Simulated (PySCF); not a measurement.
# What PBE and B3LYP cost for C4H5F

C4H5F (SMILES FC12CC1C2) has 10 atoms, and is taken here as neutral and with spin multiplicity 1. An NMR calculation at the B3LYP/pcSseg-2 level (250 basis functions) took 41 s in PySCF, on 1 thread of an Arm Neoverse N1. Every run below took under a minute.

Neighbour distances: C–F 1.33 Å, C–C 1.46 to 1.51 Å, C–H 1.09 to 1.10 Å. NMR calculations, computed with PySCF 2.14.0 (with in-house routines). Settings: pcSseg-2 (250 functions); density fitting.
- BP86: 52 s on 1 thread of an Arm Neoverse N1; mean C shielding 138.6 ppm, mean H shielding 29.48 ppm, HOMO–LUMO gap 6.34 eV
- PBE: 54 s on 1 thread of an Arm Neoverse N1; mean C shielding 138.8 ppm, mean H shielding 29.43 ppm, HOMO–LUMO gap 6.06 eV
- B3LYP: 41 s on 1 thread of an Arm Neoverse N1; mean C shielding 140.2 ppm, mean H shielding 29.65 ppm, HOMO–LUMO gap 7.50 eV
- PBE0: 21 s on 1 thread of an Arm Neoverse V1; mean C shielding 145.6 ppm, mean H shielding 29.50 ppm, HOMO–LUMO gap 8.00 eV

On like hardware and at like settings, B3LYP took about 0.76 times as long as PBE. A ratio under one can come from fewer iterations or a quieter host. No ratio to PBE is drawn for PBE0, since the runs differ in hardware.

Times are wall-clock times, each measured once on a shared host, where other jobs can slow it. Results belong to these settings; their convergence is not shown here.
